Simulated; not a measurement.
# How long does CCSD(T) take for C2H7Si?

C2H7Si has 10 atoms, and is taken here with a charge of −1 and with spin multiplicity 1. A run at the CCSD(T)/def2-TZVPPD level (241 basis functions) took 3.5 min, on 2 threads of an Intel Xeon Platinum 8223CL. Every run below took under five minutes.

Neighbour distances: Si–C 1.96 Å, Si–H 1.55 Å, C–H 1.10 Å. Single points, computed with an electronic-structure code. Settings: def2-TZVPPD (241 functions). Each run used 2 threads of an Intel Xeon Platinum 8223CL.

| Method | Energy (hartree) | Correlation energy (hartree) | HOMO–LUMO gap (eV) | Wall time | Notes |
| --- | --- | --- | --- | --- | --- |
| PBE-D4 | −369.68803 | – | – | 2.1 s |  |
| r²SCAN-D4 | −369.87077 | – | – | 4.2 s |  |
| B3LYP-D4 | −369.99607 | – | – | 3.2 s |  |
| PBE0-D4 | −369.73059 | – | 3.69 | 3.1 s |  |
| ωB97M-V | −369.87042 | – | – | 9.5 s |  |
| CCSD(T) | −369.32458 | −0.57707 | – | 3.5 min | 7 frozen orbitals |

With matching settings and hardware, r²SCAN-D4 took about 2.0 times as long as PBE-D4, ωB97M-V about 4.4 times and CCSD(T) about 99 times. The highest filled level lies above zero in at least one run, where the extra charge is then held only by the finite basis.

The CCSD(T) run was launched with `dft run in.yaml --threads 2 --pin off --events-out ev --progress --plain --max-ram 4352MiB`.

Times are wall-clock times, each measured once on a shared host, where other jobs can slow it. The times of the program are those of a development build of December 2026. Unless noted, its times include a search for a lower state from other starts. Results belong to these settings; their convergence is not shown here.
